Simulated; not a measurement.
# C2H8MgO at 12 levels of theory: results, times and hardware

C2H8MgO has 12 atoms, and is taken here as neutral and with spin multiplicity 1. A run at the CCSD(T)/def2-TZVPP level (237 basis functions) finished in 2.0 min, on 4 threads of an Arm Neoverse V2.

Neighbour distances include: Mg–O 1.93 Å, Mg–C 2.08 Å, C–O 1.40 Å, Mg–H 1.90 to 1.91 Å. The geometry comes from a search for a transition state. Single points, run with an electronic-structure code. Each run used 4 threads of an Arm Neoverse V2.

| Method | Basis | Energy (hartree) | Correlation energy (hartree) | HOMO–LUMO gap (eV) | Wall time | Notes |
| --- | --- | --- | --- | --- | --- | --- |
| LDA | def2-TZVPP (237 functions) | −354.08589 | – | – | 0.75 s |  |
| PBE-D4 | def2-TZVPP (237 functions) | −356.04228 | – | – | 1.2 s |  |
| B97M-V | def2-TZVPP (237 functions) | −356.29638 | – | – | 7.0 s |  |
| r²SCAN-D4 | def2-TZVPP (237 functions) | −356.24714 | – | – | 2.8 s |  |
| HF | STO-3G (32 functions) | −350.36086 | – | – | 0.10 s |  |
| B3LYP-D4 | def2-TZVPP (237 functions) | −356.40640 | – | – | 1.8 s |  |
| PBE0-D4 | def2-TZVPP (237 functions) | −356.07376 | – | 6.59 | 1.9 s |  |
| ωB97M-V | def2-TZVPP (237 functions) | −356.26057 | – | – | 6.0 s |  |
| PBE-QIDH | def2-TZVPP (237 functions) | −356.01380 | – | – | 3.2 s | 4 frozen orbitals |
| MP2 | def2-QZVPP (474 functions) | −355.82574 | −0.93128 | – | 15 s | 4 frozen orbitals |
| RPA@PBE | def2-TZVPP (237 functions) | −356.21719 | −1.38213 | – | 5.0 s | 4 frozen orbitals |
| CCSD(T) | def2-TZVPP (237 functions) | −355.79203 | −0.91488 | – | 2.0 min | 4 frozen orbitals |

At the same numerical settings on the same kind of machine, PBE-QIDH/def2-TZVPP took about 2.6 times as long as PBE-D4/def2-TZVPP, RPA@PBE/def2-TZVPP about 4.0 times and CCSD(T)/def2-TZVPP about 98 times. No ratio to PBE-D4/def2-TZVPP is drawn for MP2/def2-QZVPP, since the runs differ in settings.

The CCSD(T)/def2-TZVPP run was launched with `dft run in.yaml --threads 4 --pin off --events-out ev --progress --plain --max-ram 9574MiB`.

Times are wall-clock times, each measured once on a host shared with other jobs, which makes it rough. The times of the program are those of a development build of December 2026. Unless noted, its times include a search for a lower state from other starts. The results hold for the settings shown, and need not be converged.
